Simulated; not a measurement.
# How long does r²SCAN take for Lu2NF3?

The system is a crystal of composition Lu2NF3. A run at the r²SCAN level (12 atoms, 4×6×4 k mesh) took 54 s, on 1 thread of an Intel Xeon Platinum 8488C (Sapphire Rapids). Every run below took under five minutes.

Starting cell: 12 atoms, space group P2_1/m, edges of 6.250, 3.720 and 7.300 Å, angles of 90°, 14.14 Å³ per atom. Relaxation of cell and atoms, run with an electronic-structure code. Settings: plane waves to 420 eV with PAW; a 2×3×2 k mesh; no spin polarisation. PBE took 3.6 min on 1 thread of an Intel Xeon Platinum 8488C (Sapphire Rapids). Result: relaxed volume 13.36 Å³/atom, gap 3.16 eV.

Another cell: 12 atoms, space group P2_1/m, edges of 5.981, 3.827 and 7.052 Å, angles of 90°, 96.7° and 90°, 13.36 Å³ per atom. Single point with forces and stress, run with an electronic-structure code. Settings: plane waves to 500 eV with PAW; a 4×6×4 k mesh; no spin polarisation. r²SCAN took 54 s on 1 thread of an Intel Xeon Platinum 8488C (Sapphire Rapids). Result: gap 3.64 eV, pressure −4.4 GPa, largest force 0.121 eV/Å.

The r²SCAN run was launched with `dft run input.yaml --threads 1 --pin off --max-ram 2560MiB --backend cpu --events-out ev --progress --plain --runs-dir out`.

Times are wall-clock times, each measured once on a host shared with other jobs, which makes it rough. The times of the program are those of a development build of December 2026. Gaps are read on the k mesh, which can miss the band edges. The results hold for the settings shown, and need not be converged.
